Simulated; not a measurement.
# What PBE and r²SCAN cost for Sn2GeO3

The system is a crystal of composition Sn2GeO3. A run at the r²SCAN level (12 atoms, 8×8×2 k mesh) finished in 1.7 min, on 4 threads of an Intel Xeon 6975P-C (Granite Rapids).

Cell: 12 atoms, space group Pm, edges of 4.150, 3.516 and 14.910 Å, angles of 90°, 91.2° and 90°, 18.13 Å³ per atom. Single points with forces and stress, computed with an electronic-structure code. Settings: no spin polarisation. Hardware for each run: 4 threads of an Intel Xeon 6975P-C (Granite Rapids).
- LDA (plane waves to 420 eV with PAW; 8×8×2 mesh; also bands on a path, DOS, populations and fields on a grid): 67 s; gap 0.90 eV, pressure −6.4 GPa, largest force 0.632 eV/Å
- PBE (plane waves to 420 eV with PAW; 4×6×2 mesh): 4.3 s; gap 0.90 eV, pressure 0.0 GPa, largest force 0.008 eV/Å
- r²SCAN (plane waves to 500 eV with PAW; 8×8×2 mesh; also bands on a path, DOS and populations): 1.7 min; gap 1.17 eV, pressure −3.9 GPa, largest force 0.538 eV/Å

No ratio to PBE is drawn for r²SCAN, since the runs differ in settings.

The r²SCAN run was launched with `dft run input.yaml --threads 4 --pin off --max-ram 8192MiB --backend cpu --events-out ev --progress --plain --runs-dir out`.

Times are wall-clock times, each measured once on a host shared with other jobs, which makes it rough. The times of the program are those of a development build of December 2026. Gaps are read on the k mesh, which can miss the band edges. The results hold for the settings shown, and need not be converged.
